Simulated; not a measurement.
# How long does PBE0 take for MnO3Br?

MnO3Br has 5 atoms, and is taken here with a charge of −1 and with spin multiplicity 2. A run at the PBE0-D4/def2-TZVPD level (225 basis functions) finished in 27 s, on 4 threads of an Arm Neoverse V1, building on an earlier run. Every run below took under a minute.

Neighbour distances: Mn–Br 2.26 Å, Mn–O 1.53 Å. Single points, computed with an electronic-structure code. Settings: def2-TZVPD (225 functions); unrestricted; no search from other starts; started from an earlier run. Each run used 4 threads of an Arm Neoverse V1.

| Method | Energy (hartree) | Wall time |
| --- | --- | --- |
| PBE-D4 | −3950.26634 | 14 s |
| r²SCAN-D4 | −3950.93606 | 34 s |
| PBE0-D4 | −3950.25112 | 27 s |

No ratio to PBE-D4 is drawn for r²SCAN-D4 or PBE0-D4, because of a start from an earlier run. The highest filled level lies above zero in at least one run, where the extra charge is then held only by the finite basis.

The PBE0-D4 run was launched with `dft run in.yaml --threads 4 --pin off --events-out ev --progress --plain --max-ram 3916MiB`.

Each time is the wall time of a single run on a shared host, where other jobs can slow it. The program was a development build of December 2026, and later builds may differ in speed. The results hold for the settings shown, and need not be converged.
